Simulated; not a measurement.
# Timings for ZnI2: revPBE0 and B3LYP

ZnI2 has 3 atoms, and is taken here with a charge of −2 and with spin multiplicity 1. A run at the B3LYP-D4/def2-TZVP level (148 basis functions) needed 2.5 s, on 4 threads of an Arm Neoverse V2.

Neighbour distances: Zn–I 2.65 Å. Single point with forces, computed with an electronic-structure code. Settings: def2-TZVP (148 functions); density fitting; scalar-relativistic; core potential. B3LYP-D4 took 2.5 s on 4 threads of an Arm Neoverse V2. Result: energy −2388.30271 hartree.

Another geometry was used too. Neighbour distances: Zn–I 2.52 to 2.58 Å. The geometry need not be a minimum. Single point with forces, computed with an electronic-structure code. Settings: def2-TZVPD (169 functions); no search from other starts; core potential. revPBE0 took 3.0 s on 4 threads of an Arm Neoverse V2. Result: energy −2374.83604 hartree.

The B3LYP-D4/def2-TZVP run was launched with `dft run in.yaml --threads 4 --pin off --events-out ev --progress --plain --max-ram 3916MiB`.

Each time is the wall time of a single run on a shared host, where other jobs can slow it. The program was a development build of December 2026, and later builds may differ in speed. Unless noted, its times include a search for a lower state from other starts. The results hold for the settings shown, and need not be converged.
